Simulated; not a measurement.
# How long does CCSD(T) take for C2H5AlO?

C2H5AlO has 9 atoms, and is taken here as neutral and with spin multiplicity 1. A run at the CCSD(T)/def2-TZVPP level (205 basis functions) took 69 s, on 2 threads of an Arm Neoverse V2. Every run below took under five minutes.

Neighbour distances include: Al–O 1.72 Å, Al–C 1.95 to 2.28 Å, C–O 1.45 Å, C–C 1.55 Å. Single points, run with an electronic-structure code. Settings: def2-TZVPP (205 functions). Hardware for each run: 2 threads of an Arm Neoverse V2.

| Method | Energy (hartree) | Correlation energy (hartree) | HOMO–LUMO gap (eV) | Wall time | Notes |
| --- | --- | --- | --- | --- | --- |
| PBE-D4 | −396.63290 | – | – | 2.5 s |  |
| r²SCAN-D4 | −396.84235 | – | – | 4.9 s |  |
| B3LYP-D4 | −396.99103 | – | – | 2.9 s |  |
| PBE0-D4 | −396.66578 | – | 6.75 | 3.2 s |  |
| ωB97M-V | −396.87428 | – | – | 10 s |  |
| CCSD(T) | −396.21436 | −0.71002 | – | 69 s | 8 frozen orbitals |

At the same numerical settings on the same kind of machine, r²SCAN-D4 took about 2.0 times as long as PBE-D4, ωB97M-V about 4.1 times and CCSD(T) about 28 times.

The CCSD(T) run was launched with `dft run in.yaml --threads 2 --pin off --events-out ev --progress --plain --max-ram 4352MiB`.

Each time is the wall time of a single run on a host shared with other jobs, which makes it rough. The program was a development build of December 2026, and later builds may differ in speed. Unless noted, its times include a search for a lower state from other starts. The results hold for the settings shown, and need not be converged.
